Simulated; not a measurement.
# Timings for La16CuO24: PBE, HSE06 and more

The system is a supercell of composition La16CuO24 with a charge of −1 per cell. A run at the HSE06 level (41 atoms, 1×1×1 shifted k mesh) finished in 2.0 min, on 8 threads of an Arm Neoverse V2, building on an earlier run. Every run below took under five minutes.

Cell: 41 atoms, edges of 7.881, 7.881 and 12.376 Å, angles of 90°, 90° and 120°, 16.24 Å³ per atom. Single points with forces, computed with an electronic-structure code. Settings: a 1×1×1 shifted k mesh; no spin polarisation.
- PBE (plane waves to 550 eV with PAW (an earlier set)): 11 s on 8 threads of an Arm Neoverse V2; gap 1.63 eV, largest force 0.034 eV/Å
- r²SCAN (plane waves to 500 eV with PAW (an earlier set)): 14 s on 8 threads of an Arm Neoverse V2; gap 1.76 eV, largest force 0.063 eV/Å
- HSE06 (plane waves to 420 eV with PAW (an earlier set); started from an earlier run; also populations and analysis of states): 2.0 min on 8 threads of an Arm Neoverse V2; gap 2.31 eV, largest force 0.210 eV/Å
- HSE06 (plane waves to 420 eV with PAW (an earlier set); started from an earlier run; also populations and analysis of states): 18 s on one NVIDIA H100 GPU and 2 threads of an AMD EPYC 7R13 (Zen 3); gap 2.31 eV, largest force 0.210 eV/Å

No ratio to PBE is drawn for r²SCAN, HSE06 (CPU) or HSE06 (GPU), since the runs differ in hardware or settings. At one k point in this cell, the results of HSE06 (CPU) and HSE06 (GPU) may be off.

The HSE06 (CPU) run was launched with `dft run input.yaml --threads 8 --pin off --max-ram 18841MiB --backend cpu --events-out ev --progress --plain --runs-dir out`.

Times are wall-clock times, each measured once on a host shared with other jobs, which makes it rough. Other jobs may have used the GPU too. The times of the program are those of a development build of December 2026. Gaps lie between the cell's highest filled and lowest empty level on the k mesh. The 1×1×1 mesh is coarse, and a denser one would cost more. The results hold for the settings shown, and need not be converged.
